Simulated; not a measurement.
# What PBE and CCSD(T) cost for BSiH4S

BSiH4S (SMILES [SiH3]B[S]) has 7 atoms, and is taken here as neutral and with spin multiplicity 2. A run at the CCSD(T)/def2-TZVPP level (171 basis functions) needed 96 s, on 2 threads of an Arm Neoverse V1.

Neighbour distances: B–S 1.69 Å, B–Si 2.04 Å, Si–H 1.48 to 1.49 Å, B–H 1.20 Å. Single points, computed with an electronic-structure code. Settings: def2-TZVPP (171 functions); unrestricted. Each one ran with 2 threads of an Arm Neoverse V1.
- PBE-D4: 3.4 s; energy −714.57806 hartree
- r²SCAN-D4: 8.5 s; energy −714.87218 hartree
- B3LYP-D4: 4.8 s; energy −715.00007 hartree
- PBE0-D4: 5.5 s; energy −714.64525 hartree
- ωB97M-V: 17 s; energy −714.87074 hartree
- CCSD(T) (11 frozen orbitals): 96 s; energy −713.94618 hartree, correlation energy −0.45120 hartree

No ratio to PBE-D4 is drawn for the higher levels, because of different settings or searches for a lower state.

The CCSD(T) run was launched with `dft run in.yaml --threads 2 --pin off --events-out ev --progress --plain --max-ram 4352MiB`.

Each time is the wall time of a single run on a shared host, where other jobs can slow it. The times of the program are those of a development build of December 2026. Unless noted, its times include a search for a lower state from other starts. Results belong to these settings; their convergence is not shown here.
